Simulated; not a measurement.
# Re4B8: results and run times by method

The system is a slab of composition Re4B8. A run at the r²SCAN level (12 atoms, 12×12×1 k mesh) took 33 s, on 2 threads of an Arm Neoverse V2. Every run below took under a minute.

Cell: 12 atoms, edges of 2.910, 2.910 and 28.476 Å, angles of 90°, 90° and 120°. Single points with forces and fields on a grid, run with an electronic-structure code. Settings: a 12×12×1 k mesh; no spin polarisation. Each run used 2 threads of an Arm Neoverse V2.
- PBE (plane waves to 420 eV with PAW): 18 s; no gap, largest force 2.354 eV/Å
- r²SCAN (plane waves to 500 eV with PAW; also stress): 33 s; no gap, largest force 2.587 eV/Å

No ratio is drawn from the two times, since the runs differ in settings. The forces show that the atoms are well away from equilibrium.

The r²SCAN run was launched with `dft run input.yaml --threads 2 --pin off --max-ram 5632MiB --backend cpu --events-out ev --progress --plain --runs-dir out`.

Times are wall-clock times, each measured once on a host shared with other jobs, which makes it rough. The times of the program are those of a development build of December 2026. Results belong to these settings; their convergence is not shown here.
